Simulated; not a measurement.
# How long does PBE0 take for C14H8N2?

C14H8N2 has 24 atoms, and is taken here with a charge of +1 and with spin multiplicity 2. A run at the PBE0-D4/def2-SVP level (264 basis functions) took 38 s, on 4 threads of an Arm Neoverse V1. Every run below took under a minute.

Neighbour distances: C–N 1.30 to 1.35 Å, C–C 1.35 to 1.52 Å, C–H 1.09 to 1.10 Å. Single points, run with an electronic-structure code. Settings: def2-SVP (264 functions); unrestricted; no search from other starts. Hardware for each run: 4 threads of an Arm Neoverse V1.

| Method | Energy (hartree) | Wall time | Notes |
| --- | --- | --- | --- |
| PBE-D4 | −646.25149 | 41 s | started from an earlier run |
| PBE0-D4 | −646.28062 | 38 s |  |

No cost ratio is given, since the runs differ in settings.

The PBE0-D4 run was launched with `dft run in.yaml --threads 4 --pin off --events-out ev --progress --plain --max-ram 6963MiB`.

Each time is the wall time of a single run on a shared host, where other jobs can slow it. The program was a development build of December 2026, and later builds may differ in speed. Results belong to these settings; their convergence is not shown here.
